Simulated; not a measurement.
# AlSi3H2: results and run times by method

AlSi3H2 (SMILES [H].[H].[Si][Al][Si][Si]) has 6 atoms, and is taken here as neutral and with spin multiplicity 2. A run at the r²SCAN-D4/def2-SVP level (82 basis functions) took 16 s, on 1 thread of an Arm Neoverse N1. Every run below took under a minute.

Neighbour distances: Si–Si 2.25 Å, Al–Si 2.35 to 2.39 Å. No bond of normal length joins AlSi3, H and H, which come within 2.14 Å. Single points, run with an electronic-structure code. Settings: unrestricted. Hardware for each run: 1 thread of an Arm Neoverse N1.
- r²SCAN-D4 (def2-SVP, 82 functions; no search from other starts): 16 s; energy −1111.41497 hartree
- HF (STO-3G, 38 functions): 14 s; energy −1096.52485 hartree

No cost ratio is given, since the runs differ in settings. ⟨S²⟩ of the unrestricted determinant reaches 1.72, against 0.75 for a pure spin state.

The r²SCAN-D4/def2-SVP run was launched with `dft run input.yaml --threads 1 --pin off --max-ram 2610MiB --events-out events.jsonl --progress --plain --runs-dir runs`.

Times are wall-clock times, each measured once on a shared host, where other jobs can slow it. The times of the program are those of a development build of December 2026. Unless noted, its times include a search for a lower state from other starts. The results hold for the settings shown, and need not be converged.
